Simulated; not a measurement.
# How long does r²SCAN take for TiSn2O6?

The system is a crystal of composition TiSn2O6. A run at the r²SCAN level (9 atoms, 10×10×6 k mesh) took 2.3 min, on 4 threads of an Intel Xeon Platinum 8375C (Ice Lake). Every run below took under five minutes.

Cell: 9 atoms, space group C2/m, edges of 7.632, 7.632 and 4.827 Å, angles of 92.7°, 92.7° and 23.7°, 12.55 Å³ per atom. Single points with forces and stress, run with an electronic-structure code. Settings: no spin polarisation.

| Method | Basis | k mesh | Gap (eV) | Pressure (GPa) | Largest force (eV/Å) | Wall time | Hardware | Notes |
| --- | --- | --- | --- | --- | --- | --- | --- | --- |
| PBE | PAW, 420 eV | 6×6×4 | 1.89 | 0.0 | 0.002 | 2.0 s | 4 threads, AMD EPYC 9R45 (Zen 5) |  |
| r²SCAN | PAW, 500 eV | 10×10×6 | 2.32 | −6.6 | 0.498 | 2.3 min | 4 threads, Intel Xeon Platinum 8375C (Ice Lake) | also bands on a path, DOS, Bader charges, populations and fields on a grid |

No cost ratio is given, since the runs differ in hardware and settings.

The r²SCAN run was launched with `dft run input.yaml --threads 4 --pin off --max-ram 8192MiB --backend cpu --events-out ev --progress --plain --runs-dir out`.

Times are wall-clock times, each measured once on a host shared with other jobs, which makes it rough. The program was a development build of December 2026, and later builds may differ in speed. Gaps are read on the k mesh, which can miss the band edges. Results belong to these settings; their convergence is not shown here.
